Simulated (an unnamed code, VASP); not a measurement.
# How long does r²SCAN take for KN3H8?

The system is a periodic cell of composition KN3H8. A run at the r²SCAN level (24 atoms, 5×5×4 k mesh) needed 20 min in VASP, with 1 MPI rank on an AMD EPYC 9R14 (Zen 4).

Starting cell: 24 atoms, space group C222_1, edges of 5.962, 5.962 and 6.579 Å, angles of 90°, 90° and 109.6°, 9.18 Å³ per atom. Relaxation of the atoms, computed with the unnamed code. Further output: populations and field gradients. Settings: plane waves to 420 eV with PAW; a 5×5×4 k mesh; no spin polarisation; PBE. Result: gap 2.58 eV.

Cell: 24 atoms, space group C222_1, edges of 5.962, 5.962 and 6.579 Å, angles of 90°, 90° and 109.6°, 9.18 Å³ per atom. Single point with forces, stress and field gradients, run with VASP 6.6.1. Settings: plane waves to 580 eV with PAW (H, K_sv, N); a 5×5×4 k mesh; no spin polarisation. r²SCAN took 20 min with 1 MPI rank on an AMD EPYC 9R14 (Zen 4). Result: gap 2.96 eV, pressure −0.9 GPa, largest force 0.307 eV/Å.

The time of r²SCAN includes a first step with PBE, which took 4.7 min.

Each step of the r²SCAN run was launched with `mpirun -np 1 vasp_std > vasp.out`.

Each time is the wall time of a single run on a shared host, where other jobs can slow it. The unnamed code was a development build of December 2026. Gaps are read on the k mesh, which can miss the band edges. The results hold for the settings shown, and need not be converged.
